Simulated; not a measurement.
# How long does RPA@PBE0 take for CH7GaSiZn?

CH7GaSiZn (SMILES [SiH3][CH2][Zn][GaH2]) has 11 atoms, and is taken here as neutral and with spin multiplicity 3, which need not be its ground state. A run at the RPA@PBE0/aug-cc-pVTZ level (409 basis functions) took 12 s, on one NVIDIA H100 GPU and 2 threads of an AMD EPYC 7R13 (Zen 3).

Neighbour distances include: Zn–Ga 2.45 Å, Zn–C 1.97 Å, Si–C 1.86 Å, Ga–H 1.58 Å. Single points, run with an electronic-structure code. Settings: unrestricted.

| Method | Basis | Energy (hartree) | Correlation energy (hartree) | Dipole (D) | Wall time | Hardware | Notes |
| --- | --- | --- | --- | --- | --- | --- | --- |
| B3LYP5 | def2-mTZVP (131 functions) | −4035.73406 | – | 3.60 | 5.5 s | 2 threads, AMD EPYC 7R13 (Zen 3) | no search from other starts; also forces |
| RPA@PBE0 | aug-cc-pVTZ (409 functions) | −4034.02476 | −2.16277 | – | 12 s | 1 × NVIDIA H100 + 2 threads, AMD EPYC 7R13 (Zen 3) | no frozen orbitals |

No ratio is drawn from the two times, since the runs differ in hardware and settings.

The RPA@PBE0/aug-cc-pVTZ run was launched with `dft run in.yaml --threads 2 --pin off --events-out ev --progress --plain --max-ram 22528MiB --backend cuda --devices 0, --max-vram 18GiB`.

Each time is the wall time of a single run on a shared host, where other jobs can slow it. Other jobs may have used the GPU too. The program was a development build of December 2026, and later builds may differ in speed. Unless noted, its times include a search for a lower state from other starts. The results hold for the settings shown, and need not be converged.
